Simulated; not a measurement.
# C2H4F2N2: results and run times by method

C2H4F2N2 has 10 atoms, and is taken here with a charge of +1 and with spin multiplicity 2. A run at the PBE-QIDH/6-31++G** level (132 basis functions) needed 14 s, on 4 threads of an Arm Neoverse V2. Every run below took under a minute.

Neighbour distances: C–F 1.35 to 1.38 Å, C–N 1.25 to 1.42 Å, N–H 1.00 to 1.01 Å, C–H 1.10 Å. Single points with forces, run with an electronic-structure code. Settings: unrestricted. Each run used 4 threads of an Arm Neoverse V2.
- RPBE (ANO-RCC-VTZP, 236 functions): 16 s; energy −387.88724 hartree
- PBE-QIDH (6-31++G**, 132 functions; 6 frozen orbitals): 14 s; energy −386.89927 hartree

No ratio is drawn from the two times, since the runs differ in settings.

The PBE-QIDH/6-31++G** run was launched with `dft run in.yaml --threads 4 --pin off --events-out ev --progress --plain --max-ram 10444MiB`.

Times are wall-clock times, each measured once on a shared host, where other jobs can slow it. The program was a development build of December 2026, and later builds may differ in speed. Unless noted, its times include a search for a lower state from other starts. The results hold for the settings shown, and need not be converged.
